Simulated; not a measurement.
# Ti8SnSi7: results and run times by method

The system is a crystal of composition Ti8SnSi7. A relaxation of cell and atoms at the r²SCAN level (16 atoms, 6×6×6 k mesh) finished in 6.4 min, on 2 threads of a virtual AMD Turin (Zen 5). Every run below took under ten minutes.

Starting cell: 16 atoms, space group Cmmm, edges of 5.614, 5.614 and 7.684 Å, angles of 90°, 90° and 98.3°, 14.98 Å³ per atom. Relaxation of cell and atoms, computed with an electronic-structure code. Settings: plane waves to 500 eV with PAW; a 6×6×6 k mesh; no spin polarisation. r²SCAN took 6.4 min on 2 threads of a virtual AMD Turin (Zen 5). Result: relaxed volume 15.10 Å³/atom, no gap.

Starting cell: 16 atoms, space group Cmmm, edges of 5.574, 5.574 and 7.644 Å, angles of 90°, 90° and 98.2°, 14.69 Å³ per atom. Relaxation of cell and atoms, computed with an electronic-structure code. Settings: plane waves to 420 eV with PAW; a 6×6×6 k mesh; no spin polarisation. PBEsol took 6.4 min on 2 threads of an Arm Neoverse N1. Result: relaxed volume 14.80 Å³/atom, no gap.

The r²SCAN run was launched with `dft run input.yaml --threads 2 --pin off --max-ram 5120MiB --backend cpu --events-out ev --progress --plain --runs-dir out`.

Each time is the wall time of a single run on a host shared with other jobs, which makes it rough. The program was a development build of December 2026, and later builds may differ in speed. Results belong to these settings; their convergence is not shown here.
